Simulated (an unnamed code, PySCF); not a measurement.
# C5H8FN at 3 levels of theory: results, times and hardware

C5H8FN (SMILES CN=C(C)C=CF) has 15 atoms, and is taken here as neutral and with spin multiplicity 1.

Neighbour distances: C–F 1.34 Å, C–N 1.27 to 1.43 Å, C–C 1.33 to 1.50 Å, C–H 1.08 to 1.09 Å. Single points, computed with the unnamed code. Each one ran with 4 threads of an Arm Neoverse V1.

| Method | Basis | Energy (hartree) | Wall time | Notes |
| --- | --- | --- | --- | --- |
| r²SCAN-D4 | def2-SVP (138 functions) | −349.43912 | 1.9 s | no search from other starts |
| HF | STO-3G (43 functions) | −343.38728 | 0.18 s |  |

No ratio is drawn from the two times, since the runs differ in settings.

Another geometry was used too. Neighbour distances: C–F 1.34 Å, C–N 1.27 to 1.43 Å, C–C 1.33 to 1.51 Å, C–H 1.08 to 1.09 Å. TDDFT calculation with polarisability, run with PySCF 2.14.0 (with in-house routines). Settings: def2-SVPD (207 functions); density fitting; PBE0 (6 singlets and 2 triplets). Result: lowest singlet excitation 4.10 eV, HOMO–LUMO gap 5.74 eV.

The r²SCAN-D4/def2-SVP run was launched with `dft run input.yaml --threads 4 --pin off --max-ram 7830MiB --events-out events.jsonl --progress --plain --runs-dir runs`.

Each time is the wall time of a single run on a host shared with other jobs, which makes it rough. The times of the unnamed code are those of a development build of December 2026. Unless noted, its times include a search for a lower state from other starts. Results belong to these settings; their convergence is not shown here.
